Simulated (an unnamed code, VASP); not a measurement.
# CdGaH5 at 2 levels of theory: results, times and hardware

The system is a crystal of composition CdGaH5. A relaxation of cell and atoms at the r²SCAN+rVV10 level (7 atoms, 8×8×4 k mesh) took 15 min in VASP, with 1 MPI rank on an AMD EPYC (Zen 5).

Starting cell: 7 atoms, space group P4/mmm, edges of 3.094, 3.094 and 6.068 Å, angles of 90°, 8.30 Å³ per atom. Relaxation of cell and atoms, computed with VASP 6.6.1. Settings: plane waves to 550 eV with PAW (Cd, Ga_d, H); an 8×8×4 k mesh; no spin polarisation. r²SCAN+rVV10 took 15 min with 1 MPI rank on an AMD EPYC (Zen 5). Result: relaxed volume 8.31 Å³/atom, no gap.

The time of r²SCAN+rVV10 includes a first relaxation with PBE, which took 2.2 min.

Starting cell: 7 atoms, space group P4/mmm, edges of 3.618, 3.618 and 6.405 Å, angles of 90°, 11.97 Å³ per atom. Relaxation of cell and atoms, run with the unnamed code. Settings: plane waves to 420 eV with PAW; a 6×6×4 k mesh; no spin polarisation; PBEsol. Result: relaxed volume 8.30 Å³/atom, no gap.

Each step of the r²SCAN+rVV10 run was launched with `mpirun -np 1 vasp_std > vasp.out`.

Each time is the wall time of a single run on a host shared with other jobs, which makes it rough. The unnamed code was a development build of December 2026. The results hold for the settings shown, and need not be converged.
